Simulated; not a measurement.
How long does CCSD(T) take for Li9N4?

Li9N4 has 13 atoms, and is taken here with a charge of −1 and with spin multiplicity 1. A run at the CCSD(T)/def2-SVPD level (188 basis functions) finished in 5.5 min, on 4 threads of an Arm Neoverse V1, building on an earlier run. Every run below took under ten minutes.

Neighbour distances: N–N 1.15 to 1.18 Å, Li–N 1.86 to 2.38 Å, Li–Li 2.44 to 3.17 Å. Single points, computed with an electronic-structure code. Settings: no search from other starts; started from an earlier run. Hardware for each run: 4 threads of an Arm Neoverse V1.

Method     Basis                       Energy (hartree)  Correlation energy (hartree)  HOMO–LUMO gap (eV)  Wall time  Notes
PBE-D4     def2-TZVPD (301 functions)  −286.44744        –                             0.18                8.0 s      also forces
r²SCAN-D4  def2-TZVPD (301 functions)  −286.70079        –                             0.23                15 s
HF         def2-TZVPD (301 functions)  −284.88759        –                             3.15                14 s
PBE0-D4    def2-TZVPD (301 functions)  −286.43563        –                             0.95                9.0 s
ωB97X-V    def2-TZVPD (301 functions)  −286.68465        –                             3.23                89 s
PBE-QIDH   def2-TZVPD (301 functions)  −286.39916        –                             –                   18 s       4 frozen orbitals
MP2        def2-TZVPD (301 functions)  −286.15280        −1.26520                      –                   44 s       4 frozen orbitals
CCSD(T)    def2-SVPD (188 functions)   −285.55749        −0.98232                      –                   5.5 min    4 frozen orbitals

No ratio to PBE-D4/def2-TZVPD is drawn for the higher levels, since the runs differ in settings. The highest filled level lies above zero in at least one run, where the extra charge is then held only by the finite basis.

The CCSD(T)/def2-SVPD run was launched with:
    dft run in.yaml --threads 4 --pin off --events-out ev --progress --plain --max-ram 4787MiB

Times are wall-clock times, each measured once on a host shared with other jobs, which makes it rough. The program was a development build of December 2026, and later builds may differ in speed. The results hold for the settings shown, and need not be converged.
